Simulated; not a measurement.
# How long does PBE0 take for CH5BrSi2?

CH5BrSi2 has 9 atoms, and is taken here with a charge of +1 and with spin multiplicity 2. A run at the PBE0-D4/ANO-RCC-VTZP level (211 basis functions) took 8.5 s, on 4 threads of an Arm Neoverse V1.

Neighbour distances include: C–Br 1.93 Å, Si–Si 2.26 Å, Si–C 1.90 Å, Si–H 1.48 Å. Single points with forces, computed with an electronic-structure code. Settings: unrestricted. Hardware for each run: 4 threads of an Arm Neoverse V1.
- LC-ωPBE (aug-pcseg-2, 320 functions): 44 s; energy −3193.40143 hartree
- PBE0-D4 (ANO-RCC-VTZP, 211 functions; no search from other starts; density fitting): 8.5 s; energy −3226.70684 hartree

No cost ratio is given, since the runs differ in settings.

The PBE0-D4/ANO-RCC-VTZP run was launched with `dft run in.yaml --threads 4 --pin off --events-out ev --progress --plain --max-ram 10444MiB`.

Each time is the wall time of a single run on a host shared with other jobs, which makes it rough. The program was a development build of December 2026, and later builds may differ in speed. Unless noted, its times include a search for a lower state from other starts. Results belong to these settings; their convergence is not shown here.
